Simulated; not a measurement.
Timings for NiZn31S32: PBEsol and HSE06

The system is a supercell of composition NiZn31S32. A run at the HSE06 level (64 atoms, 1×1×1 shifted k mesh) needed 34 s, on one NVIDIA GB200 GPU and 8 threads of an Arm Neoverse V2.

Cell: 64 atoms, edges of 10.713 Å, angles of 90°, 19.21 Å³ per atom. Single point with forces, populations and analysis of states, computed with an electronic-structure code. Settings: plane waves to 420 eV with PAW; a 1×1×1 shifted k mesh; no spin polarisation; symmetry off. HSE06 took 34 s on one NVIDIA GB200 GPU and 8 threads of an Arm Neoverse V2. Result: gap 1.75 eV, largest force 0.628 eV/Å.

The forces show that the atoms are well away from equilibrium.

Starting cell: 64 atoms, edges of 10.713 Å, angles of 90°, 19.21 Å³ per atom. Its atoms' positions may differ from those above. Relaxation of the atoms, run with an electronic-structure code. Further output: populations. Settings: plane waves to 420 eV with PAW; a 1×1×1 shifted k mesh; spin-polarised; symmetry off. PBEsol took 7.8 s on one NVIDIA GB200 GPU and 8 threads of an Arm Neoverse V2. Result: gap 0.37 eV, net moment 2.00 μB.

The HSE06 run was launched with:
    dft run in.yaml --threads 8 --pin off --max-ram 118750MiB --runs-dir r --events-out ev --progress --plain --backend cuda --devices 0, --max-vram 170GiB

Each time is the wall time of a single run on a shared host, where other jobs can slow it. Other jobs may have used the GPU too. The program was a development build of December 2026, and later builds may differ in speed. With spin, its times can include a search for a lower state. Gaps lie between the cell's highest filled and lowest empty level on the k mesh. Results belong to these settings; their convergence is not shown here.
